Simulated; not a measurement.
# How long does r²SCAN take for CH5FGeSn?

CH5FGeSn has 9 atoms, and is taken here as neutral and with spin multiplicity 1. A run at the r²SCAN-D4/def2-SVP level (111 basis functions) needed 2.4 s, on 2 threads of an Arm Neoverse V1.

Neighbour distances include: Sn–Ge 3.23 Å, Sn–C 2.26 Å, Ge–F 1.90 Å, Ge–H 1.74 Å. No bond of normal length joins CH4FGeSn and H, which come within 2.13 Å. Single points, computed with an electronic-structure code. Each one ran with 2 threads of an Arm Neoverse V1.
- r²SCAN-D4 (def2-SVP, 111 functions; no search from other starts; core potential): 2.4 s; energy −2431.87596 hartree
- HF (STO-3G, 60 functions): 0.60 s; energy −8153.25732 hartree

No cost ratio is given, since the runs differ in settings.

The r²SCAN-D4/def2-SVP run was launched with `dft run input.yaml --threads 2 --pin off --max-ram 4350MiB --events-out events.jsonl --progress --plain --runs-dir runs`.

Times are wall-clock times, each measured once on a host shared with other jobs, which makes it rough. The program was a development build of December 2026, and later builds may differ in speed. Unless noted, its times include a search for a lower state from other starts. Results belong to these settings; their convergence is not shown here.
